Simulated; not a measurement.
# Timings for CHAlGaSi: HF and r²SCAN

CHAlGaSi (SMILES [AlH][C]1=[Si-][Ga+]1) has 5 atoms, and is taken here as neutral and with spin multiplicity 2. A run at the r²SCAN-D4/def2-SVP level (87 basis functions) needed 4.5 s, on 2 threads of an Arm Neoverse V1. Every run below took under a minute.

Neighbour distances include: Ga–Si 2.82 Å, Ga–C 2.15 Å, Si–C 1.79 Å, Al–C 1.95 Å. Single points, run with an electronic-structure code. Settings: unrestricted. Hardware for each run: 2 threads of an Arm Neoverse V1.

| Method | Basis | Energy (hartree) | Wall time | Notes |
| --- | --- | --- | --- | --- |
| r²SCAN-D4 | def2-SVP (87 functions) | −2494.83614 | 4.5 s | no search from other starts |
| HF | STO-3G (42 functions) | −2463.39267 | 10 s |  |

No ratio is drawn from the two times, since the runs differ in settings. ⟨S²⟩ of the unrestricted determinant reaches 2.31, against 0.75 for a pure spin state.

The r²SCAN-D4/def2-SVP run was launched with `dft run input.yaml --threads 2 --pin off --max-ram 4350MiB --events-out events.jsonl --progress --plain --runs-dir runs`.

Each time is the wall time of a single run on a shared host, where other jobs can slow it. The times of the program are those of a development build of December 2026. Unless noted, its times include a search for a lower state from other starts. The results hold for the settings shown, and need not be converged.
